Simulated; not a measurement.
# The cost of calculations on Au10O5

Au10O5 has 15 atoms, and is taken here as neutral and with spin multiplicity 1. A run at the RPA@PBE/def2-TZVP level (555 basis functions) needed 17 s, on one NVIDIA H100 GPU and 2 threads of an AMD EPYC 7R13 (Zen 3), building on an earlier run.

Neighbour distances: Au–Au 2.53 to 3.34 Å, Au–O 1.93 to 2.14 Å. Single points, run with an electronic-structure code. Settings: def2-TZVP (555 functions); no search from other starts; core potential; started from an earlier run. Hardware for each run: one NVIDIA H100 GPU and 2 threads of an AMD EPYC 7R13 (Zen 3).
- PBE-D4 (density fitting; also forces): 8.6 s; energy −1733.76815 hartree, HOMO–LUMO gap 0.38 eV, dipole 2.44 D
- revPBE-D4 (density fitting): 6.5 s; energy −1734.47511 hartree, HOMO–LUMO gap 0.38 eV
- r²SCAN-D4 (density fitting): 8.0 s; energy −1734.09499 hartree, HOMO–LUMO gap 0.38 eV
- PBE0-D4 (density fitting): 8.1 s; energy −1733.15471 hartree, HOMO–LUMO gap 1.08 eV
- MP2 (5 frozen orbitals): 25 s; energy −1727.77208 hartree, correlation energy −5.69490 hartree
- RPA@PBE (5 frozen orbitals): 17 s; energy −1729.20488 hartree, correlation energy −7.57739 hartree

No ratio to PBE-D4 is drawn for the higher levels, since the runs differ in settings.

The RPA@PBE run was launched with `dft run in.yaml --threads 2 --pin off --events-out ev --progress --plain --max-ram 22528MiB --backend cuda --devices 0, --max-vram 18GiB`.

Times are wall-clock times, each measured once on a host shared with other jobs, which makes it rough. Other jobs may have used the GPU too. The program was a development build of December 2026, and later builds may differ in speed. The results hold for the settings shown, and need not be converged.
